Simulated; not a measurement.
# C2H3NSe: results and run times by method

C2H3NSe has 7 atoms, and is taken here with a charge of +1 and with spin multiplicity 2. A run at the B2GP-PLYP/def2-mTZVPP level (113 basis functions) needed 8.5 s, on 2 threads of an Arm Neoverse V2. Every run below took under a minute.

Neighbour distances: C–Se 1.83 to 1.95 Å, C–N 1.15 Å, C–H 1.09 Å. Single point with forces, computed with an electronic-structure code. Settings: def2-mTZVPP (113 functions); unrestricted; density fitting. B2GP-PLYP (12 frozen orbitals) took 8.5 s on 2 threads of an Arm Neoverse V2. Result: energy −2533.28905 hartree.

Another geometry was used too. Neighbour distances: C–Se 1.55 to 2.03 Å, C–N 1.27 Å, C–H 0.95 to 1.26 Å. The geometry need not be a minimum. Single point, computed with an electronic-structure code. Settings: x2c-TZVPPall (183 functions); unrestricted; density fitting. ωB97X took 45 s on 2 threads of an Arm Neoverse V2. Result: energy −2562.30860 hartree.

The B2GP-PLYP/def2-mTZVPP run was launched with `dft run in.yaml --threads 2 --pin off --events-out ev --progress --plain --max-ram 4352MiB`.

Each time is the wall time of a single run on a shared host, where other jobs can slow it. The program was a development build of December 2026, and later builds may differ in speed. Unless noted, its times include a search for a lower state from other starts. Results belong to these settings; their convergence is not shown here.
